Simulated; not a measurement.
# What PBE0 and CCSD(T) cost for SnSi2H3OBr

SnSi2H3OBr has 8 atoms, and is taken here as neutral and with spin multiplicity 1. A run at the CCSD(T)/def2-SVP level (123 basis functions) finished in 24 s, on 2 threads of an Intel Xeon Platinum 8259CL (Cascade Lake). Every run below took under a minute.

Neighbour distances include: Sn–Si 2.53 to 2.73 Å, Si–Br 2.22 Å, Si–Si 2.58 Å, Si–O 1.67 to 1.73 Å. Single points, run with an electronic-structure code. Settings: core potential. Each one ran with 2 threads of an Intel Xeon Platinum 8259CL (Cascade Lake).

| Method | Basis | Energy (hartree) | Correlation energy (hartree) | HOMO–LUMO gap (eV) | Dipole (D) | Wall time | Notes |
| --- | --- | --- | --- | --- | --- | --- | --- |
| PBE0 | def2-SVPD (168 functions) | −3443.41109 | – | 4.57 | 2.64 | 9.9 s | also forces |
| MP2 | def2-TZVPP (255 functions) | −3441.45596 | −1.06358 | – | – | 15 s | 24 frozen orbitals |
| CCSD(T) | def2-SVP (123 functions) | −3440.51757 | −0.76189 | – | – | 24 s | 24 frozen orbitals |

No ratio to PBE0/def2-SVPD is drawn for MP2/def2-TZVPP or CCSD(T)/def2-SVP, since the runs differ in settings.

The CCSD(T)/def2-SVP run was launched with `dft run input.yaml --threads 2 --pin off --max-ram 4350MiB --events-out events.jsonl --progress --plain --runs-dir runs`.

Each time is the wall time of a single run on a host shared with other jobs, which makes it rough. The program was a development build of December 2026, and later builds may differ in speed. Unless noted, its times include a search for a lower state from other starts. The results hold for the settings shown, and need not be converged.
